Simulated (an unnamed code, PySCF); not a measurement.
# Timings for C3H9NO3Si: r²SCAN, CCSD(T) and more

C3H9NO3Si (SMILES C=CCO[Si](N)(O)O) has 17 atoms, and is taken here as neutral and with spin multiplicity 1. A run at the CCSD(T)/def2-SVP level (161 basis functions) took 53 s in the unnamed code, on 4 threads of an Arm Neoverse V2.

Neighbour distances include: Si–O 1.65 to 1.66 Å, Si–N 1.70 Å, C–O 1.40 Å, C–C 1.33 to 1.50 Å. Single points, run with the unnamed code. Hardware for each run: 4 threads of an Arm Neoverse V2.
- MP2 (def2-TZVPP, 385 functions; 12 frozen orbitals): 11 s; energy −688.71532 hartree, correlation energy −1.53811 hartree
- CCSD(T) (def2-SVP, 161 functions; 12 frozen orbitals): 53 s; energy −687.88898 hartree, correlation energy −1.31472 hartree

No ratio is drawn from the two times, since the runs differ in settings.

Another geometry was used too. Neighbour distances include: Si–O 1.62 to 1.63 Å, Si–N 1.72 Å, C–O 1.40 Å, C–C 1.32 to 1.50 Å. NMR calculation with field gradients, computed with PySCF 2.14.0 (with in-house routines). Settings: pcSseg-1 (188 functions); density fitting; PBE0. Result: mean C shielding 77.1 ppm, mean H shielding 28.24 ppm, HOMO–LUMO gap 7.89 eV.

Another geometry was used too. Neighbour distances include: Si–O 1.62 to 1.63 Å, Si–N 1.73 Å, C–O 1.40 Å, C–C 1.32 to 1.50 Å. Single point, computed with the unnamed code. Settings: def2-SVP (161 functions); no search from other starts. r²SCAN-D4 took 2.2 s on 4 threads of an Arm Neoverse V2. Result: energy −689.15810 hartree.

The CCSD(T)/def2-SVP run was launched with `dft run input.yaml --threads 4 --pin off --max-ram 7830MiB --events-out events.jsonl --progress --plain --runs-dir runs`.

Times are wall-clock times, each measured once on a host shared with other jobs, which makes it rough. The times of the unnamed code are those of a development build of December 2026. Unless noted, its times include a search for a lower state from other starts. The results hold for the settings shown, and need not be converged.
